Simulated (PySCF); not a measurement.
What PBE and B3LYP cost for C16H16Yb

C16H16Yb has 33 atoms, and is taken here with a charge of −1 and with spin multiplicity 1. A run at the B3LYP level (337 basis functions) took 45 s in PySCF, on 8 threads of an Arm Neoverse V2, building on an earlier run. Every run below took under a minute.

Neighbour distances: Yb–C 2.65 Å, C–C 1.42 Å, C–H 1.10 Å. Single points with forces, run with PySCF 2.14.0. Settings: Yb lcecp-1-SVP with ECP59, C def2-SVP, H def2-SVP (337 functions); density fitting; 13 f electrons in the core, outside the multiplicity; started from an earlier run. Hardware for each run: 8 threads of an Arm Neoverse V2.

Method  Energy (hartree)  HOMO–LUMO gap (eV)  Wall time
BP86    −658.42528        2.52                32 s
PBE     −657.57766        2.53                31 s
B3LYP   −658.38092        3.76                45 s
PBE0    −657.63543        4.18                45 s

No ratio to PBE is drawn for B3LYP or PBE0, because of a start from an earlier run.

The B3LYP run was launched with:
    OMP_NUM_THREADS=8 python run.py

Times are wall-clock times, each measured once on a host shared with other jobs, which makes it rough. Results belong to these settings; their convergence is not shown here.
